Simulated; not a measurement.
CBe: results and run times by method

CBe has 2 atoms, and is taken here as neutral and with spin multiplicity 1. A run at the CCSD(T)/def2-QZVPP level (93 basis functions) needed 13 s, on 1 thread of an Arm Neoverse N1. Every run below took under a minute.

Neighbour distances: Be–C 1.67 Å. Single points, computed with an electronic-structure code. Settings: def2-QZVPP (93 functions). Each run used 1 thread of an Arm Neoverse N1.

Method   Energy (hartree)  Correlation energy (hartree)  Wall time  Notes
BLYP     −52.58955         –                             20 s       unrestricted
PBE      −52.51554         –                             17 s       unrestricted
B97M-V   −52.61594         –                             55 s       unrestricted
r²SCAN   −52.57074         –                             26 s       unrestricted
HF       −52.31590         –                             6.0 s      unrestricted
B3LYP    −52.60550         –                             15 s       unrestricted
PBE0     −52.51993         –                             13 s       unrestricted
ωB97M-V  −52.55981         –                             33 s       unrestricted
B2PLYP   −52.53918         –                             15 s       2 frozen orbitals; unrestricted
CCSD(T)  −52.43514         −0.22234                      13 s       2 frozen orbitals

No ratio to PBE is drawn for the higher levels, because of different settings or searches for a lower state. ⟨S²⟩ of the unrestricted determinant reaches 1.87, against 0.00 for a pure spin state. The T1 diagnostic reaches 0.055, so coupled cluster is less dependable here than usual.

The CCSD(T) run was launched with:
    dft run in.yaml --threads 1 --pin off --events-out ev --progress --plain --max-ram 2393MiB

Times are wall-clock times, each measured once on a shared host, where other jobs can slow it. The program was a development build of December 2026, and later builds may differ in speed. Unless noted, its times include a search for a lower state from other starts. The results hold for the settings shown, and need not be converged.
